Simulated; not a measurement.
# The cost of calculations on WH4OClF

WH4OClF has 8 atoms, and is taken here as neutral and with spin multiplicity 1. A geometry optimisation at the B3LYP-D4/def2-SVP level (98 basis functions) finished in 51 s, on 2 threads of an Arm Neoverse V2. Every run below took under five minutes.

Neighbour distances at the start include: W–F 1.84 Å, W–O 1.84 Å, W–H 1.68 to 1.69 Å, Cl–H 1.34 Å. No bond of normal length joins WH3OF and HCl, which come within 1.97 Å. Geometry optimisation, run with an electronic-structure code. Settings: def2-SVP (98 functions); core potential. B3LYP-D4 took 51 s on 2 threads of an Arm Neoverse V2. Result: energy −704.55124 hartree, dipole 6.13 D.

Neighbour distances at the start include: W–F 1.84 Å, W–O 1.84 Å, W–H 1.68 Å, Cl–H 1.34 Å. No bond of normal length joins WH3OF and HCl, which come within 1.89 Å. Geometry optimisation, computed with an electronic-structure code. Settings: def2-SVP (98 functions); core potential. PBE took 74 s on 2 threads of an Arm Neoverse V1. Result: energy −704.24822 hartree, dipole 3.95 D.

The B3LYP-D4 run was launched with `dft run input.yaml --threads 2 --pin off --max-ram 3072MiB --backend cpu --events-out ev --progress --plain --runs-dir out`.

Times are wall-clock times, each measured once on a shared host, where other jobs can slow it. The times of the program are those of a development build of December 2026. Unless noted, its times include a search for a lower state from other starts. Results belong to these settings; their convergence is not shown here.
